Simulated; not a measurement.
# What PBE and B2PLYP cost for C7H6

C7H6 has 13 atoms, and is taken here with a charge of +1 and with spin multiplicity 2. A run at the B2PLYP/def2-TZVPP level took 11 s, on 4 threads of an Intel Xeon 6975P-C (Granite Rapids). Every run below took under a minute.

Neighbour distances: C–C 1.21 to 1.50 Å, C–H 1.07 to 1.10 Å. Single points, computed with an electronic-structure code. Settings: def2-TZVPP; unrestricted. Hardware for each run: 4 threads of an Intel Xeon 6975P-C (Granite Rapids).

| Method | Energy (hartree) | Wall time | Notes |
| --- | --- | --- | --- |
| LDA | −267.55013 | 3.2 s |  |
| PBE-D4 | −269.71934 | 4.8 s |  |
| r²SCAN-D4 | −269.90631 | 7.6 s |  |
| B3LYP-D4 | −270.08725 | 6.8 s |  |
| PBE0-D4 | −269.73990 | 6.7 s |  |
| ωB97M-V | −269.94717 | 16 s |  |
| B2PLYP | −269.81849 | 11 s | 7 frozen orbitals |

No ratio to PBE-D4 is drawn for the higher levels, because of searches for a lower state.

The B2PLYP run was launched with `dft run input.yaml --threads 4 --pin off --max-ram 10240MiB --backend cpu --events-out ev --progress --plain --runs-dir out`.

Each time is the wall time of a single run on a shared host, where other jobs can slow it. The times of the program are those of a development build of December 2026. Unless noted, its times include a search for a lower state from other starts. The results hold for the settings shown, and need not be converged.
